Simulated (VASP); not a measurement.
# How long does HSE06 take for BeZn2TeSe2?

The system is an interface cell of composition BeZn2TeSe2. A run at the HSE06 level (6 atoms, 4×4×2 k mesh) needed 38 min in VASP, with 1 MPI rank on an AMD EPYC (Zen 5).

Cell: 6 atoms, edges of 3.983, 3.983 and 9.788 Å, angles of 90°, 90° and 120°. Single points with forces and stress, run with VASP 6.6.1. Settings: plane waves to 520 eV with PAW (Be, Se, Te, Zn); no spin polarisation.
- PBEsol (6×6×3 mesh): 1.8 min with 1 MPI rank on an Intel Xeon Platinum 8481C (Sapphire Rapids); gap 0.96 eV, largest force 0.016 eV/Å
- HSE06 (4×4×2 mesh): 38 min with 1 MPI rank on an AMD EPYC (Zen 5); gap 1.97 eV, largest force 0.162 eV/Å

No cost ratio is given, since the runs differ in hardware and settings. The time of HSE06 includes a first step with PBE, which took 30 s.

Each step of the HSE06 run was launched with `mpirun -np 1 vasp_std > vasp.out`.

Each time is the wall time of a single run on a shared host, where other jobs can slow it. Gaps lie between the cell's highest filled and lowest empty level on the k mesh. Results belong to these settings; their convergence is not shown here.
